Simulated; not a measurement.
Be11O11: results and run times by method

Be11O11 has 22 atoms, and is taken here with a charge of +1 and with spin multiplicity 2. A run at the PBE0-D4/def2-SVP level (253 basis functions) finished in 22 s, on 4 threads of an Intel Xeon Platinum 8488C (Sapphire Rapids), building on an earlier run.

Neighbour distances: Be–O 1.53 to 1.65 Å, Be–Be 2.11 to 2.20 Å. Single points, computed with an electronic-structure code. Settings: def2-SVP (253 functions); unrestricted; no search from other starts; started from an earlier run. Each run used 4 threads of an Intel Xeon Platinum 8488C (Sapphire Rapids).

Method   Energy (hartree)  Wall time
PBE-D4   −988.99889        16 s
PBE0-D4  −989.00882        22 s

No cost ratio is given, because of a start from an earlier run.

Neighbour distances at the start: Be–O 1.53 to 1.65 Å, Be–Be 2.06 to 2.13 Å. Geometry optimisation, run with an electronic-structure code. Settings: def2-SVP (253 functions); unrestricted; no search from other starts. r²SCAN-D4 took 93 s on 4 threads of an Intel Xeon Platinum 8488C (Sapphire Rapids). Result: energy −989.68648 hartree.

The PBE0-D4 run was launched with:
    dft run in.yaml --threads 4 --pin off --events-out ev --progress --plain --max-ram 9574MiB

Each time is the wall time of a single run on a shared host, where other jobs can slow it. The times of the program are those of a development build of December 2026. The results hold for the settings shown, and need not be converged.
